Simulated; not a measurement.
# What HF and r²SCAN cost for CHGaSi2

CHGaSi2 (SMILES [C]1[Si][Ga][SiH]1) has 5 atoms, and is taken here as neutral and with spin multiplicity 3, which need not be its ground state. A run at the r²SCAN-D4/def2-SVP level (87 basis functions) took 1.9 s, on 2 threads of an Intel Xeon 6975P-C (Granite Rapids).

Neighbour distances: Ga–Si 2.63 to 2.68 Å, Si–C 1.80 Å, Si–H 1.49 Å. Single points, run with an electronic-structure code. Settings: unrestricted. Hardware for each run: 2 threads of an Intel Xeon 6975P-C (Granite Rapids).
- r²SCAN-D4 (def2-SVP, 87 functions; no search from other starts): 1.9 s; energy −2541.85641 hartree
- HF (STO-3G, 42 functions): 4.8 s; energy −2510.03794 hartree

No ratio is drawn from the two times, since the runs differ in settings. ⟨S²⟩ of the unrestricted determinant reaches 3.51, against 2.00 for a pure spin state.

The r²SCAN-D4/def2-SVP run was launched with `dft run input.yaml --threads 2 --pin off --max-ram 4350MiB --events-out events.jsonl --progress --plain --runs-dir runs`.

Each time is the wall time of a single run on a shared host, where other jobs can slow it. The program was a development build of December 2026, and later builds may differ in speed. Unless noted, its times include a search for a lower state from other starts. Results belong to these settings; their convergence is not shown here.
